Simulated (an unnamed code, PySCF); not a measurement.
# The cost of calculations on C3H8S

C3H8S (SMILES CC(C)S) has 12 atoms, and is taken here as neutral and with spin multiplicity 3, which need not be its ground state. A run at the CCSD(T)/ANO-RCC-VDZP level (100 basis functions) finished in 65 s in the unnamed code, on 1 thread of an Arm Neoverse V1.

Neighbour distances: C–S 1.82 Å, C–C 1.52 Å, S–H 1.34 Å, C–H 1.09 to 1.10 Å. Single points, computed with the unnamed code. Settings: unrestricted.
- HF (6-31G, 56 functions): 2.3 s on 1 thread of an Arm Neoverse V2; energy −515.47324 hartree
- CCSD(T) (ANO-RCC-VDZP, 100 functions; 8 frozen orbitals): 65 s on 1 thread of an Arm Neoverse V1; energy −517.45130 hartree, correlation energy −0.65692 hartree

No ratio is drawn from the two times, since the runs differ in hardware and settings.

Another geometry was used too. Neighbour distances: C–S 1.84 Å, C–C 1.52 Å, S–H 1.34 Å, C–H 1.09 Å. Single point, computed with PySCF 2.14.0. Settings: def2-TZVP (178 functions); unrestricted; density fitting; B3LYP-D4. Result: energy −517.23887 hartree, dipole 1.42 D.

The CCSD(T)/ANO-RCC-VDZP run was launched with `dft run job.yaml --threads 1 --pin off --max-ram 3480MiB --events-out events.jsonl --progress --plain --runs-dir runs`.

Each time is the wall time of a single run on a host shared with other jobs, which makes it rough. The times of the unnamed code are those of a development build of December 2026. Unless noted, its times include a search for a lower state from other starts. Results belong to these settings; their convergence is not shown here.
